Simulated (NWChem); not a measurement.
# The cost of calculations on CH4FOSi

CH4FOSi (SMILES CO[SiH-]F) has 8 atoms, and is taken here with a charge of −1 and with spin multiplicity 1. A run at the B3LYP/cc-pVTZ level (180 basis functions) needed 3.6 min in NWChem, on 1 thread of an Intel Xeon Platinum 8488C (Sapphire Rapids). Every run below took under five minutes.

Neighbour distances include: Si–F 1.69 Å, Si–O 1.74 Å, C–O 1.34 Å, Si–H 1.53 Å. Single points with forces, run with NWChem 7.3.0.
- SVWN5 (cc-pVDZ, 80 functions): 32 s on 1 thread of an Intel Xeon 6975P-C (Granite Rapids); energy −502.41977 hartree, HOMO–LUMO gap 3.31 eV
- HF (def2-SVP, 80 functions): 14 s on 1 thread of an Intel Xeon Platinum 8488C (Sapphire Rapids); energy −503.21336 hartree, HOMO–LUMO gap 10.84 eV
- B3LYP (cc-pVTZ, 180 functions): 3.6 min on 1 thread of an Intel Xeon Platinum 8488C (Sapphire Rapids); energy −505.26920 hartree, HOMO–LUMO gap 4.41 eV
- PBE0 (def2-SVP, 80 functions): 49 s on 1 thread of an Intel Xeon Platinum 8488C (Sapphire Rapids); energy −504.52845 hartree, HOMO–LUMO gap 5.40 eV

No ratio to SVWN5/cc-pVDZ is drawn for B3LYP/cc-pVTZ or PBE0/def2-SVP, since the runs differ in hardware and settings. The highest filled level lies above zero in at least one run, where the extra charge is then held only by the finite basis.

The B3LYP/cc-pVTZ run was launched with `nwchem ch4fosi.nw > ch4fosi.out`.

Times are wall-clock times, each measured once on a host shared with other jobs, which makes it rough. Results belong to these settings; their convergence is not shown here.
